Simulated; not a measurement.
# ZnNH4ClF2: results and run times by method

ZnNH4ClF2 has 9 atoms, and is taken here as neutral and with spin multiplicity 1. A geometry optimisation at the B3LYP/def2-SVP level (111 basis functions) took 41 s, on 2 threads of an Arm Neoverse V1. Every run below took under a minute.

Neighbour distances at the start: Zn–Cl 2.11 Å, Zn–F 1.78 Å, F–H 0.91 Å, N–H 1.02 Å. No bond of normal length joins ZnClF, NH3 and HF, which come within 2.16 Å. Geometry optimisation, computed with an electronic-structure code. Settings: def2-SVP (111 functions). B3LYP took 41 s on 2 threads of an Arm Neoverse V1. Result: energy −2496.03791 hartree, dipole 4.62 D.

Neighbour distances at the start: Zn–Cl 2.12 Å, Zn–F 1.79 Å, F–H 0.92 Å, N–H 1.03 Å. No bond of normal length joins ZnClF, NH3 and HF, which come within 2.17 Å. Geometry optimisation, run with an electronic-structure code. Settings: def2-SVP (111 functions). revPBE-D4 took 24 s on 2 threads of an Arm Neoverse V1. Result: energy −2495.68464 hartree, dipole 4.47 D.

The B3LYP run was launched with `dft run input.yaml --threads 2 --pin off --max-ram 3072MiB --backend cpu --events-out ev --progress --plain --runs-dir out`.

Times are wall-clock times, each measured once on a shared host, where other jobs can slow it. The times of the program are those of a development build of December 2026. Unless noted, its times include a search for a lower state from other starts. Results belong to these settings; their convergence is not shown here.
